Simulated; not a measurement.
# Timings for Si3H4F2: r²SCAN, CCSD(T) and more

Si3H4F2 (SMILES F[SiH](F)[SiH2][SiH]) has 9 atoms, and is taken here as neutral and with spin multiplicity 1. A run at the CCSD(T)/def2-SVP level (102 basis functions) finished in 7.5 s, on 2 threads of an AMD EPYC 7R43 (Zen 3). Every run below took under ten seconds.

Neighbour distances: Si–Si 2.34 to 2.42 Å, Si–F 1.62 to 1.68 Å, Si–H 1.48 to 1.53 Å. Single points, run with an electronic-structure code. Each run used 2 threads of an AMD EPYC 7R43 (Zen 3).

| Method | Basis | Energy (hartree) | Correlation energy (hartree) | Wall time | Notes |
| --- | --- | --- | --- | --- | --- |
| MP2 | def2-TZVPP (244 functions) | −1069.02991 | −0.84533 | 7.2 s | 17 frozen orbitals |
| CCSD(T) | def2-SVP (102 functions) | −1068.32914 | −0.71399 | 7.5 s | 17 frozen orbitals |

No ratio is drawn from the two times, since the runs differ in settings.

Another geometry was used too. Neighbour distances: Si–Si 2.29 Å, Si–F 1.61 to 1.62 Å, Si–H 1.45 to 1.50 Å. Single point, run with an electronic-structure code. Settings: def2-SVP (102 functions); no search from other starts. r²SCAN-D4 took 2.5 s on 2 threads of an AMD EPYC 7R43 (Zen 3). Result: energy −1070.00306 hartree, HOMO–LUMO gap 1.63 eV.

The CCSD(T)/def2-SVP run was launched with `dft run input.yaml --threads 2 --pin off --max-ram 4350MiB --events-out events.jsonl --progress --plain --runs-dir runs`.

Each time is the wall time of a single run on a shared host, where other jobs can slow it. The times of the program are those of a development build of December 2026. Unless noted, its times include a search for a lower state from other starts. The results hold for the settings shown, and need not be converged.
